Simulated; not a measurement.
# C5H4FNO at 2 levels of theory: results, times and hardware

C5H4FNO (SMILES O=Cc1ccc(F)[nH]1) has 12 atoms, and is taken here as neutral and with spin multiplicity 3, which need not be its ground state. A run at the PBE0/def2-SVPD level (198 basis functions) finished in 25 s, on 2 threads of an Arm Neoverse V1. Every run below took under a minute.

Neighbour distances include: C–F 1.32 Å, C–O 1.22 Å, C–N 1.35 to 1.38 Å, C–C 1.39 to 1.44 Å. Single point, run with an electronic-structure code. Settings: def2-SVPD (198 functions); unrestricted. PBE0 took 25 s on 2 threads of an Arm Neoverse V1. Result: energy −421.88322 hartree.

Another geometry was used too. Neighbour distances include: C–F 1.33 Å, C–O 1.21 Å, C–N 1.34 to 1.38 Å, C–C 1.38 to 1.44 Å. Single point, run with an electronic-structure code. Settings: def2-SVP (132 functions); unrestricted; no search from other starts. r²SCAN-D4 took 15 s on 2 threads of an Arm Neoverse V1. Result: energy −422.09242 hartree.

The PBE0/def2-SVPD run was launched with `dft run input.yaml --threads 2 --pin off --max-ram 5220MiB --events-out events.jsonl --progress --plain --runs-dir runs`.

Each time is the wall time of a single run on a host shared with other jobs, which makes it rough. The times of the program are those of a development build of December 2026. Unless noted, its times include a search for a lower state from other starts. The results hold for the settings shown, and need not be converged.
